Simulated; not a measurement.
# How long does HSE06 take for Sr26Ti27GeO81?

The system is a supercell of composition Sr26Ti27GeO81 with a charge of +2 per cell. A run at the HSE06 level (135 atoms, 1×1×1 shifted k mesh) needed 73 s, on one NVIDIA GB200 GPU and 8 threads of an Arm Neoverse V2.

Cell: 135 atoms, edges of 11.674 Å, angles of 90°, 11.79 Å³ per atom. Single point with forces, populations and analysis of states, run with an electronic-structure code. Settings: plane waves to 420 eV with PAW; a 1×1×1 shifted k mesh; no spin polarisation; symmetry off. HSE06 took 73 s on one NVIDIA GB200 GPU and 8 threads of an Arm Neoverse V2. Result: gap 3.86 eV, largest force 0.413 eV/Å.

Starting cell: 135 atoms, edges of 11.674 Å, angles of 90°, 11.79 Å³ per atom. Its atoms' positions may differ from those above. Relaxation of the atoms, run with an electronic-structure code. Further output: populations. Settings: plane waves to 420 eV with PAW; a 1×1×1 shifted k mesh; no spin polarisation; symmetry off. PBEsol took 32 s on one NVIDIA GB200 GPU and 8 threads of an Arm Neoverse V2. Result: gap 2.33 eV.

The HSE06 run was launched with `dft run in.yaml --threads 8 --pin off --max-ram 118750MiB --runs-dir r --events-out ev --progress --plain --backend cuda --devices 0, --max-vram 170GiB`.

Times are wall-clock times, each measured once on a shared host, where other jobs can slow it. Other jobs may have used the GPU too. The times of the program are those of a development build of December 2026. Gaps lie between the cell's highest filled and lowest empty level on the k mesh. The results hold for the settings shown, and need not be converged.
